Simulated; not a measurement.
# How long does r²SCAN take for CH3AlMgO?

CH3AlMgO (SMILES [CH2]1[O+]2[Mg][AlH-]12) has 7 atoms, and is taken here as neutral and with spin multiplicity 1. A run at the r²SCAN-D4/def2-SVP level (79 basis functions) needed 2.4 s, on 1 thread of an Arm Neoverse V1.

Neighbour distances include: Mg–Al 2.51 Å, Al–O 1.78 Å, Mg–O 1.84 Å, Al–C 1.99 Å. Single points, computed with an electronic-structure code. Each one ran with 1 thread of an Arm Neoverse V1.
- r²SCAN-D4 (def2-SVP, 79 functions; no search from other starts): 2.4 s; energy −557.24250 hartree
- HF (STO-3G, 31 functions): 0.20 s; energy −548.93784 hartree

No ratio is drawn from the two times, since the runs differ in settings.

The r²SCAN-D4/def2-SVP run was launched with `dft run input.yaml --threads 1 --pin off --max-ram 2610MiB --events-out events.jsonl --progress --plain --runs-dir runs`.

Each time is the wall time of a single run on a shared host, where other jobs can slow it. The times of the program are those of a development build of December 2026. Unless noted, its times include a search for a lower state from other starts. Results belong to these settings; their convergence is not shown here.
